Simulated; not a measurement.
# The cost of calculations on C6H5ClN2

C6H5ClN2 (SMILES C=C(Cl)c1ncccn1) has 14 atoms, and is taken here as neutral and with spin multiplicity 1. A run at the r²SCAN-D4/def2-SVP level (155 basis functions) took 2.1 s, on 4 threads of an Arm Neoverse V2.

Neighbour distances: C–Cl 1.72 Å, C–N 1.32 to 1.33 Å, C–C 1.33 to 1.47 Å, C–H 1.07 to 1.08 Å. Single points, computed with an electronic-structure code. Each run used 4 threads of an Arm Neoverse V2.
- r²SCAN-D4 (def2-SVP, 155 functions; no search from other starts): 2.1 s; energy −800.70567 hartree
- HF (STO-3G, 54 functions): 0.20 s; energy −789.32561 hartree

No cost ratio is given, since the runs differ in settings.

The r²SCAN-D4/def2-SVP run was launched with `dft run input.yaml --threads 4 --pin off --max-ram 7830MiB --events-out events.jsonl --progress --plain --runs-dir runs`.

Times are wall-clock times, each measured once on a host shared with other jobs, which makes it rough. The program was a development build of December 2026, and later builds may differ in speed. Unless noted, its times include a search for a lower state from other starts. Results belong to these settings; their convergence is not shown here.
